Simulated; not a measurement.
What PBE and HSE06 cost for W24Se47

The system is a supercell of composition W24Se47 with a charge of +1 per cell. A run at the HSE06 level (71 atoms, 1×1×1 shifted k mesh) finished in 1.9 min, on one NVIDIA H100 GPU and 4 threads of an AMD EPYC 7R13 (Zen 3), building on an earlier run. Every run below took under five minutes.

Cell: 71 atoms, edges of 11.258, 11.258 and 12.826 Å, angles of 90°, 90° and 120°, 19.83 Å³ per atom. Single points with forces, run with an electronic-structure code. Settings: spin-polarised; total moment held. Hardware for each run: one NVIDIA H100 GPU and 4 threads of an AMD EPYC 7R13 (Zen 3).

Method  Basis                         k mesh         Gap (eV)  Largest force (eV/Å)  Net moment (μB)  Wall time  Notes
PBE     PAW (an earlier set), 420 eV  2×2×2 shifted  none      0.146                 1.00             44 s       started from an earlier run; also populations, field gradients and analysis of states
r²SCAN  PAW (an earlier set), 500 eV  2×2×2 shifted  none      0.350                 1.00             44 s
HSE06   PAW (an earlier set), 420 eV  1×1×1 shifted  –         0.602                 –                1.9 min    started from an earlier run; also populations, field gradients and analysis of states

No ratio to PBE is drawn for r²SCAN or HSE06, since the runs differ in settings. At one k point in this cell, the results of HSE06 may be off.

Each time is the wall time of a single run on a shared host, where other jobs can slow it. Other jobs may have used the GPU too. The program was a development build of December 2026, and later builds may differ in speed. With spin, its times can include a search for a lower state. Results belong to these settings; their convergence is not shown here.
